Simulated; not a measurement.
# What LDA and CCSD(T) cost for InH3S2

InH3S2 (SMILES [SH][InH][SH]) has 6 atoms, and is taken here as neutral and with spin multiplicity 1. A run at the CCSD(T)/def2-QZVPP level (312 basis functions) took 11 s, on one NVIDIA H100 GPU and 2 threads of an AMD EPYC 7R13 (Zen 3). Every run below took under five minutes.

Neighbour distances: In–S 2.38 Å, In–H 1.70 Å, S–H 1.34 Å. Single points, computed with an electronic-structure code. Settings: core potential.

| Method | Basis | Energy (hartree) | Correlation energy (hartree) | HOMO–LUMO gap (eV) | Dipole (D) | Wall time | Hardware | Notes |
| --- | --- | --- | --- | --- | --- | --- | --- | --- |
| LDA | def2-TZVPP (176 functions) | −985.32855 | – | 3.97 | – | 1.0 s | 2 threads, AMD EPYC 7R13 (Zen 3) |  |
| BLYP-D4 | def2-TZVPP (176 functions) | −988.36594 | – | 3.99 | – | 1.7 s | 2 threads, AMD EPYC 7R13 (Zen 3) |  |
| B97M-V | def2-TZVPP (176 functions) | −988.21220 | – | 4.46 | – | 6.0 s | 2 threads, AMD EPYC 7R13 (Zen 3) |  |
| r²SCAN-D4 | def2-TZVPP (176 functions) | −988.42818 | – | 4.60 | 1.50 | 3.3 s | 2 threads, AMD EPYC 7R13 (Zen 3) | also forces |
| HSE06-D4 | def2-TZVPP (176 functions) | −988.11891 | – | 5.21 | – | 2.5 s | 2 threads, AMD EPYC 7R13 (Zen 3) |  |
| LC-ωPBE | def2-TZVPP (176 functions) | −988.21148 | – | 10.54 | – | 2.2 s | 2 threads, AMD EPYC 7R13 (Zen 3) |  |
| PBE0-D4 | def2-TZVPP (176 functions) | −988.13537 | – | 5.97 | – | 2.2 s | 2 threads, AMD EPYC 7R13 (Zen 3) |  |
| PBE-QIDH | def2-TZVPP (176 functions) | −987.75528 | – | – | – | 4.2 s | 2 threads, AMD EPYC 7R13 (Zen 3) | 14 frozen orbitals |
| RPA@PBE | def2-TZVPP (176 functions) | −987.08887 | −1.02856 | – | – | 4.0 s | 2 threads, AMD EPYC 7R13 (Zen 3) | 14 frozen orbitals |
| CCSD(T) | def2-TZVPP (176 functions) | −986.81489 | −0.70409 | – | – | 4.3 s | 1 × NVIDIA H100 + 2 threads, AMD EPYC 7R13 (Zen 3) | 14 frozen orbitals |
| CCSD(T) | def2-QZVPP (312 functions) | −987.03838 | −0.90374 | – | – | 11 s | 1 × NVIDIA H100 + 2 threads, AMD EPYC 7R13 (Zen 3) | 14 frozen orbitals |

At the same numerical settings on the same kind of machine, B97M-V/def2-TZVPP took about 6.0 times as long as LDA/def2-TZVPP, PBE0-D4/def2-TZVPP about 2.2 times and PBE-QIDH/def2-TZVPP about 4.1 times. No ratio to LDA/def2-TZVPP is drawn for some of the others, because of different hardware or settings or possibly different loads on the hosts.

Neighbour distances at the start: In–S 2.42 to 2.43 Å, In–H 1.73 Å, S–H 1.36 Å. Geometry optimisations, computed with an electronic-structure code. Settings: def2-TZVP (142 functions); core potential. Each one ran with 1 thread of an Arm Neoverse V1.

| Method | Energy (hartree) | Correlation energy (hartree) | Dipole (D) | Wall time |
| --- | --- | --- | --- | --- |
| PBE0-D4 | −988.13387 | – | 1.55 | 48 s |
| MP2 | −986.73588 | −0.62693 | – | 81 s |

No ratio is drawn from the two times, because of possibly different numbers of steps.

The CCSD(T)/def2-QZVPP run was launched with `dft run in.yaml --threads 2 --pin off --events-out ev --progress --plain --max-ram 22528MiB --backend cuda --devices 0, --max-vram 18GiB`.

Each time is the wall time of a single run on a host shared with other jobs, which makes it rough. Other jobs may have used the GPU too. The program was a development build of December 2026, and later builds may differ in speed. Unless noted, its times include a search for a lower state from other starts. Results belong to these settings; their convergence is not shown here.
